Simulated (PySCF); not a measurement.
# What ωB97X and PBE0 cost for C5H11FNS

C5H11FNS (SMILES CC(C)CC(N)(F)[S-]) has 19 atoms, and is taken here with a charge of −1 and with spin multiplicity 1. An NMR calculation at the PBE0/pcSseg-1 level (198 basis functions) finished in 29 s in PySCF, on 1 thread of an Arm Neoverse V2. Every run below took under a minute.

Neighbour distances include: C–S 1.78 Å, C–F 1.48 Å, C–N 1.43 Å, C–C 1.52 to 1.53 Å. NMR calculation, computed with PySCF 2.14.0 (with in-house routines). Settings: pcSseg-1 (198 functions); density fitting. PBE0 took 29 s on 1 thread of an Arm Neoverse V2. Result: mean C shielding 130.6 ppm, mean H shielding 30.04 ppm, HOMO–LUMO gap 5.21 eV.

The geometry is the same as above. Single point, run with PySCF 2.14.0 (with in-house routines). Settings: ma-def2-SVP (203 functions); density fitting. ωB97X-D3(BJ) took 18 s on 1 thread of an Arm Neoverse V2. Result: energy −749.79631 hartree, HOMO–LUMO gap 7.31 eV.

Each time is the wall time of a single run on a shared host, where other jobs can slow it. The results hold for the settings shown, and need not be converged.
